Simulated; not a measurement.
How long does B2PLYP take for CH3Ni?

CH3Ni (SMILES [CH3][Ni]) has 5 atoms, and is taken here as neutral and with spin multiplicity 2. A geometry optimisation at the B2PLYP/def2-TZVPP level (137 basis functions) took 14 min, on 2 threads of an Intel Xeon at 2.5 GHz (Skylake/Cascade Lake).

Neighbour distances at the start: Ni–C 1.90 Å, C–H 1.09 Å. Geometry optimisations, computed with an electronic-structure code. Settings: def2-TZVPP (137 functions); unrestricted. Each one ran with 2 threads of an Intel Xeon at 2.5 GHz (Skylake/Cascade Lake).

Method     Energy (hartree)  Dipole (D)  Wall time  Notes
PBE-D4     −1547.93153       1.25        7.8 min
r²SCAN-D4  −1548.17893       1.26        23 min
B3LYP-D4   −1548.27896       1.57        7.5 min
B2PLYP     −1548.00847       –           14 min     6 frozen orbitals

No ratio to PBE-D4 is drawn for r²SCAN-D4, B3LYP-D4 or B2PLYP, because of possibly different numbers of steps.

The B2PLYP run was launched with:
    dft run input.yaml --threads 2 --pin off --max-ram 5120MiB --backend cpu --events-out ev --progress --plain --runs-dir out

Each time is the wall time of a single run on a host shared with other jobs, which makes it rough. The program was a development build of December 2026, and later builds may differ in speed. Unless noted, its times include a search for a lower state from other starts. The results hold for the settings shown, and need not be converged.
